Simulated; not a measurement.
# What PBE and CCSD(T) cost for C4B2

C4B2 has 6 atoms, and is taken here as neutral and with spin multiplicity 1. A run at the CCSD(T)/def2-TZVPP level (186 basis functions) took 29 s, on 4 threads of an Arm Neoverse V2, building on an earlier run. Every run below took under a minute.

Neighbour distances: C–C 1.25 to 1.34 Å, B–C 1.53 Å. Single points, computed with an electronic-structure code. Settings: no search from other starts; started from an earlier run. Each run used 4 threads of an Arm Neoverse V2.
- PBE-D4 (def2-TZVP, 186 functions; also forces): 1.2 s; energy −201.55757 hartree, HOMO–LUMO gap 0.78 eV, dipole 1.38 D
- revPBE-D4 (def2-TZVP, 186 functions): 1.0 s; energy −201.80199 hartree, HOMO–LUMO gap 0.84 eV
- r²SCAN-D4 (def2-TZVP, 186 functions): 2.2 s; energy −201.69504 hartree, HOMO–LUMO gap 1.10 eV
- BHLYP-D4 (def2-TZVP, 186 functions): 1.8 s; energy −201.71138 hartree, HOMO–LUMO gap 4.88 eV
- PBE0-D4 (def2-TZVP, 186 functions): 2.0 s; energy −201.55593 hartree, HOMO–LUMO gap 2.73 eV
- CCSD(T) (def2-TZVPP, 186 functions; 6 frozen orbitals): 29 s; energy −201.35720 hartree, correlation energy −0.79391 hartree

No ratio to PBE-D4/def2-TZVP is drawn for the higher levels, since the runs differ in settings.

The CCSD(T)/def2-TZVPP run was launched with `dft run in.yaml --threads 4 --pin off --events-out ev --progress --plain --max-ram 3916MiB`.

Each time is the wall time of a single run on a shared host, where other jobs can slow it. The times of the program are those of a development build of December 2026. The results hold for the settings shown, and need not be converged.
